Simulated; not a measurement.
# CH3AlClFO2: results and run times by method

CH3AlClFO2 has 9 atoms, and is taken here with a charge of +1 and with spin multiplicity 2. A run at the r²SCANh/6-31G* level (98 basis functions) finished in 7.5 s, on 4 threads of an Arm Neoverse V2. Every run below took under five minutes.

Neighbour distances include: Al–Cl 2.14 Å, Al–O 2.01 Å, C–F 1.29 Å, C–O 1.21 to 1.30 Å. Single point with forces, run with an electronic-structure code. Settings: 6-31G* (98 functions); unrestricted. r²SCANh took 7.5 s on 4 threads of an Arm Neoverse V2. Result: energy −992.31705 hartree.

Another geometry was used too. Neighbour distances include: Al–Cl 2.23 Å, Al–O 2.15 Å, C–F 1.44 Å, C–O 1.17 to 1.27 Å. The geometry need not be a minimum. Single point, computed with an electronic-structure code. Settings: aug-pcseg-2 (353 functions); unrestricted. RPBE-D3(BJ) took 59 s on 4 threads of an Arm Neoverse V2. Result: energy −992.55374 hartree.

The r²SCANh/6-31G* run was launched with `dft run in.yaml --threads 4 --pin off --events-out ev --progress --plain --max-ram 10444MiB`.

Times are wall-clock times, each measured once on a host shared with other jobs, which makes it rough. The times of the program are those of a development build of December 2026. Unless noted, its times include a search for a lower state from other starts. Results belong to these settings; their convergence is not shown here.
